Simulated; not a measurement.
# Timings for CAl2O2: HF and r²SCAN

CAl2O2 (SMILES [O]1[Al]2<-[O]3[Al][C]132) has 5 atoms, and is taken here as neutral and with spin multiplicity 3, which need not be its ground state. A run at the r²SCAN-D4/def2-SVP level (78 basis functions) needed 9.6 s, on 1 thread of an Intel Xeon at 2.5 GHz (Skylake/Cascade Lake). Every run below took under ten seconds.

Neighbour distances: Al–O 1.78 to 1.84 Å, Al–C 1.94 to 2.25 Å, C–O 1.32 to 1.49 Å. Single points, computed with an electronic-structure code. Settings: unrestricted. Each one ran with 1 thread of an Intel Xeon at 2.5 GHz (Skylake/Cascade Lake).
- r²SCAN-D4 (def2-SVP, 78 functions; no search from other starts): 9.6 s; energy −672.91607 hartree
- HF (STO-3G, 33 functions): 4.2 s; energy −663.04392 hartree

No ratio is drawn from the two times, since the runs differ in settings.

The r²SCAN-D4/def2-SVP run was launched with `dft run input.yaml --threads 1 --pin off --max-ram 2610MiB --events-out events.jsonl --progress --plain --runs-dir runs`.

Times are wall-clock times, each measured once on a host shared with other jobs, which makes it rough. The times of the program are those of a development build of December 2026. Unless noted, its times include a search for a lower state from other starts. The results hold for the settings shown, and need not be converged.
